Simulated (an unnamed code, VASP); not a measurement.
# Timings for Rb2IBr: PBE, G₀W₀@PBE and more

The system is a crystal of composition Rb2IBr. A run at the G₀W₀@PBE level (4 atoms, 4×4×4 k mesh) finished in 28 min in the unnamed code, on 2 threads of an Arm Neoverse V2.

Cell: 4 atoms, space group R-3m, edges of 8.784 Å, angles of 33.4°, 45.81 Å³ per atom. Single points, computed with the unnamed code. Settings: no spin polarisation.
- PBE (plane waves to 420 eV with PAW; 6×6×6 mesh; also forces, stress and bands on a path): 14 s on 2 threads of an Intel Xeon at 2.7 GHz; gap 3.79 eV, pressure 0.5 GPa, largest force 0.011 eV/Å
- r²SCAN (plane waves to 500 eV with PAW; 4×4×4 mesh; also forces, stress and fields on a grid): 6.8 s on 4 threads of an Arm Neoverse N1; gap 4.37 eV, pressure 0.0 GPa, largest force 0.002 eV/Å
- HSE06 (plane waves to 420 eV with PAW; 4×4×4 mesh; also forces, stress and bands on a path): 15 min on 2 threads of an Intel Xeon at 2.7 GHz; gap 4.80 eV, pressure 0.3 GPa, largest force 0.012 eV/Å
- PBE0 (plane waves to 420 eV with PAW; 4×4×4 mesh; also forces, stress and bands on a path): 16 min on 2 threads of an Intel Xeon at 2.7 GHz; gap 5.50 eV, pressure 0.2 GPa, largest force 0.012 eV/Å
- G₀W₀@PBE (plane waves to 420 eV with PAW; 4×4×4 mesh; 689 empty bands; screening to 140 eV; contour deformation): 28 min on 2 threads of an Arm Neoverse V2; gap 6.04 eV

No ratio to PBE is drawn for the higher levels, since the runs differ in hardware or settings. The 6.04 eV of G₀W₀@PBE is a quasiparticle gap; its starting point has 3.79 eV.

Starting cell: 4 atoms, space group R-3m, edges of 8.907 Å, angles of 33.4°, 47.66 Å³ per atom. Relaxation of cell and atoms, computed with VASP 6.6.1. Settings: plane waves to 550 eV with PAW (Br, I, Rb_sv); a 6×6×6 k mesh; no spin polarisation. r²SCAN result: relaxed volume 45.94 Å³/atom, gap 4.35 eV.

The G₀W₀@PBE run was launched with `dft run input.yaml --threads 2 --pin off --max-ram 3686MiB --backend cpu --events-out ev --progress --plain --runs-dir out`.

Each time is the wall time of a single run on a shared host, where other jobs can slow it. The times of the unnamed code are those of a development build of December 2026. Gaps are read on the k mesh, which can miss the band edges. The results hold for the settings shown, and need not be converged.
